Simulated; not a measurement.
# What PBE and CCSD(T) cost for C2H6Al

C2H6Al has 9 atoms, and is taken here with a charge of +1 and with spin multiplicity 1. A run at the CCSD(T)/def2-TZVPP level (188 basis functions) took 27 s, on 2 threads of an Arm Neoverse V1. Every run below took under a minute.

Neighbour distances: Al–C 2.36 Å, C–C 1.35 Å, Al–H 1.56 Å, C–H 1.09 Å. Single points, computed with an electronic-structure code. Settings: def2-TZVPP (188 functions). Each run used 2 threads of an Arm Neoverse V1.

| Method | Energy (hartree) | Correlation energy (hartree) | HOMO–LUMO gap (eV) | Wall time | Notes |
| --- | --- | --- | --- | --- | --- |
| PBE-D4 | −321.72024 | – | – | 1.9 s |  |
| r²SCAN-D4 | −321.89196 | – | – | 4.2 s |  |
| B3LYP-D4 | −322.01139 | – | – | 2.8 s |  |
| PBE0-D4 | −321.75762 | – | 7.43 | 2.8 s |  |
| ωB97M-V | −321.90368 | – | – | 8.5 s |  |
| CCSD(T) | −321.35772 | −0.45692 | – | 27 s | 7 frozen orbitals |

At the same numerical settings on the same kind of machine, r²SCAN-D4 took about 2.1 times as long as PBE-D4, ωB97M-V about 4.4 times and CCSD(T) about 14 times.

The CCSD(T) run was launched with `dft run in.yaml --threads 2 --pin off --events-out ev --progress --plain --max-ram 4352MiB`.

Times are wall-clock times, each measured once on a shared host, where other jobs can slow it. The times of the program are those of a development build of December 2026. Unless noted, its times include a search for a lower state from other starts. The results hold for the settings shown, and need not be converged.
